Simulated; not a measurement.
# Timings for NH5O: PBE, CCSD(T) and more

NH5O (SMILES N.O) has 7 atoms, and is taken here as neutral and with spin multiplicity 1. A run at the CCSD(T)/def2-TZVPPD level (162 basis functions) took 13 s, on 2 threads of an Arm Neoverse V2. Every run below took under a minute.

Neighbour distances at the start: O–H 0.96 to 0.97 Å, N–H 1.01 Å. No bond of normal length joins NH3 and H2O, which come within 1.94 Å. Geometry optimisations, run with an electronic-structure code. Settings: def2-TZVPP (132 functions). Each one ran with 2 threads of an Intel Xeon 6975P-C (Granite Rapids).

| Method | Energy (hartree) | Correlation energy (hartree) | Dipole (D) | Wall time | Notes |
| --- | --- | --- | --- | --- | --- |
| PBE-D4 | −132.90440 | – | 3.80 | 3.1 s |  |
| r²SCAN-D4 | −132.98331 | – | 3.69 | 5.2 s |  |
| B3LYP-D4 | −133.06791 | – | 3.69 | 3.6 s |  |
| B2PLYP | −132.96052 | – | – | 13 s | 2 frozen orbitals |
| MP2 | −132.79017 | −0.49955 | – | 7.3 s | 2 frozen orbitals |

No ratio to PBE-D4 is drawn for the higher levels, because of different settings or possibly different numbers of steps.

Another geometry was used too. Neighbour distances: O–H 0.96 to 0.98 Å, N–H 1.01 Å. No bond of normal length joins H2O and NH3, which come within 1.94 Å. Single points, computed with an electronic-structure code. Settings: def2-TZVPPD (162 functions). Each run used 2 threads of an Arm Neoverse V2.

| Method | Energy (hartree) | Correlation energy (hartree) | Wall time | Notes |
| --- | --- | --- | --- | --- |
| PBE-D4 | −132.90877 | – | 1.3 s |  |
| CCSD(T) | −132.82953 | −0.53748 | 13 s | 2 frozen orbitals |

With matching settings and hardware, CCSD(T) took about 10 times as long as PBE-D4.

The CCSD(T)/def2-TZVPPD run was launched with `dft run in.yaml --threads 2 --pin off --events-out ev --progress --plain --max-ram 5222MiB`.

Times are wall-clock times, each measured once on a shared host, where other jobs can slow it. The times of the program are those of a development build of December 2026. Unless noted, its times include a search for a lower state from other starts. Results belong to these settings; their convergence is not shown here.
